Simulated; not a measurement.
# What PBE and CCSD(T) cost for CH4SSe

CH4SSe has 7 atoms, and is taken here as neutral and with spin multiplicity 1. A run at the CCSD(T)/def2-TZVPP level (177 basis functions) finished in 72 s, on 2 threads of an Intel Xeon Platinum 8259CL (Cascade Lake). Every run below took under five minutes.

Neighbour distances include: Se–S 2.50 Å, C–Se 1.74 Å, Se–H 1.47 to 1.51 Å, S–H 1.34 Å. Single points, run with an electronic-structure code. Settings: def2-TZVPP (177 functions). Each one ran with 2 threads of an Intel Xeon Platinum 8259CL (Cascade Lake).

| Method | Energy (hartree) | Correlation energy (hartree) | HOMO–LUMO gap (eV) | Wall time | Notes |
| --- | --- | --- | --- | --- | --- |
| PBE-D4 | −2839.49555 | – | – | 3.3 s |  |
| r²SCAN-D4 | −2840.00697 | – | – | 4.9 s |  |
| B3LYP-D4 | −2840.12974 | – | – | 4.6 s |  |
| PBE0-D4 | −2839.59225 | – | 3.56 | 4.0 s |  |
| ωB97M-V | −2839.86042 | – | – | 15 s |  |
| CCSD(T) | −2838.06718 | −0.73328 | – | 72 s | 15 frozen orbitals |

At the same numerical settings on the same kind of machine, r²SCAN-D4 took about 1.5 times as long as PBE-D4, ωB97M-V about 4.4 times and CCSD(T) about 22 times.

The CCSD(T) run was launched with `dft run in.yaml --threads 2 --pin off --events-out ev --progress --plain --max-ram 4352MiB`.

Times are wall-clock times, each measured once on a shared host, where other jobs can slow it. The times of the program are those of a development build of December 2026. Unless noted, its times include a search for a lower state from other starts. Results belong to these settings; their convergence is not shown here.
